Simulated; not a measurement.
# C2HSe: results and run times by method

C2HSe has 4 atoms, and is taken here as neutral and with spin multiplicity 2. A run at the CCSD(T)/def2-TZVPP level (124 basis functions) needed 58 s, on 2 threads of an Arm Neoverse V1. Every run below took under a minute.

Neighbour distances: C–Se 1.77 Å, C–C 1.28 Å, Se–H 1.48 Å. Single points, run with an electronic-structure code. Settings: def2-TZVPP (124 functions); unrestricted. Each run used 2 threads of an Arm Neoverse V1.
- PBE-D4: 4.1 s; energy −2477.75548 hartree
- r²SCAN-D4: 15 s; energy −2478.15286 hartree
- B3LYP-D4: 4.8 s; energy −2478.25267 hartree
- PBE0-D4: 6.0 s; energy −2477.82874 hartree
- ωB97M-V: 17 s; energy −2478.04664 hartree
- CCSD(T) (11 frozen orbitals): 58 s; energy −2476.60188 hartree, correlation energy −0.57902 hartree

No ratio to PBE-D4 is drawn for the higher levels, because of different settings or searches for a lower state.

The CCSD(T) run was launched with `dft run in.yaml --threads 2 --pin off --events-out ev --progress --plain --max-ram 4352MiB`.

Times are wall-clock times, each measured once on a host shared with other jobs, which makes it rough. The program was a development build of December 2026, and later builds may differ in speed. Unless noted, its times include a search for a lower state from other starts. The results hold for the settings shown, and need not be converged.
